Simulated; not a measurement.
# How long does HSE06 take for Ga49O72?

The system is a supercell of composition Ga49O72 with a charge of +3 per cell. A run at the HSE06 level (121 atoms, 1×1×1 shifted k mesh) took 56 s, on one NVIDIA GB200 GPU and 8 threads of an Arm Neoverse V2. Every run below took under a minute.

Cell: 121 atoms, edges of 12.277, 9.142 and 11.621 Å, angles of 90°, 103.7° and 90°, 10.47 Å³ per atom. Single point with forces, populations and analysis of states, computed with an electronic-structure code. Settings: plane waves to 420 eV with PAW; a 1×1×1 shifted k mesh; no spin polarisation; symmetry off. HSE06 took 56 s on one NVIDIA GB200 GPU and 8 threads of an Arm Neoverse V2. Result: gap 4.87 eV, largest force 0.287 eV/Å.

Starting cell: 121 atoms, edges of 12.277, 9.142 and 11.621 Å, angles of 90°, 103.7° and 90°, 10.47 Å³ per atom. Its atoms' positions may differ from those above. Relaxation of the atoms, run with an electronic-structure code. Further output: populations. Settings: plane waves to 420 eV with PAW; a 1×1×1 shifted k mesh; no spin polarisation; symmetry off. PBEsol took 12 s on one NVIDIA GB200 GPU and 8 threads of an Arm Neoverse V2. Result: gap 3.03 eV.

The HSE06 run was launched with `dft run in.yaml --threads 8 --pin off --max-ram 118750MiB --runs-dir r --events-out ev --progress --plain --backend cuda --devices 0, --max-vram 170GiB`.

Each time is the wall time of a single run on a host shared with other jobs, which makes it rough. Other jobs may have used the GPU too. The times of the program are those of a development build of December 2026. Gaps lie between the cell's highest filled and lowest empty level on the k mesh. The results hold for the settings shown, and need not be converged.
